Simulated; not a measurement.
# What r²SCAN and CCSD(T) cost for Si2H5O2Br

Si2H5O2Br (SMILES O[SiH2]O[SiH2]Br) has 10 atoms, and is taken here as neutral and with spin multiplicity 1. A run at the CCSD(T)/def2-SVP level (121 basis functions) needed 58 s, on 2 threads of an AMD EPYC (Zen 3). Every run below took under a minute.

Neighbour distances: Si–Br 2.25 Å, Si–O 1.64 to 1.67 Å, Si–H 1.48 to 1.49 Å, O–H 0.96 Å. Single points, computed with an electronic-structure code. Each one ran with 2 threads of an AMD EPYC (Zen 3).
- MP2 (def2-TZVPP, 264 functions; 21 frozen orbitals): 41 s; energy −3304.21270 hartree, correlation energy −0.99256 hartree
- CCSD(T) (def2-SVP, 121 functions; 21 frozen orbitals): 58 s; energy −3303.33697 hartree, correlation energy −0.84747 hartree

No cost ratio is given, since the runs differ in settings.

Another geometry was used too. Neighbour distances: Si–Br 2.21 Å, Si–O 1.60 to 1.64 Å, Si–H 1.45 to 1.46 Å, O–H 0.96 Å. Single point, run with an electronic-structure code. Settings: def2-SVP (121 functions); no search from other starts. r²SCAN-D4 took 9.4 s on 2 threads of an AMD EPYC (Zen 3). Result: energy −3306.01451 hartree.

The CCSD(T)/def2-SVP run was launched with `dft run input.yaml --threads 2 --pin off --max-ram 4350MiB --events-out events.jsonl --progress --plain --runs-dir runs`.

Times are wall-clock times, each measured once on a shared host, where other jobs can slow it. The program was a development build of December 2026, and later builds may differ in speed. Unless noted, its times include a search for a lower state from other starts. Results belong to these settings; their convergence is not shown here.
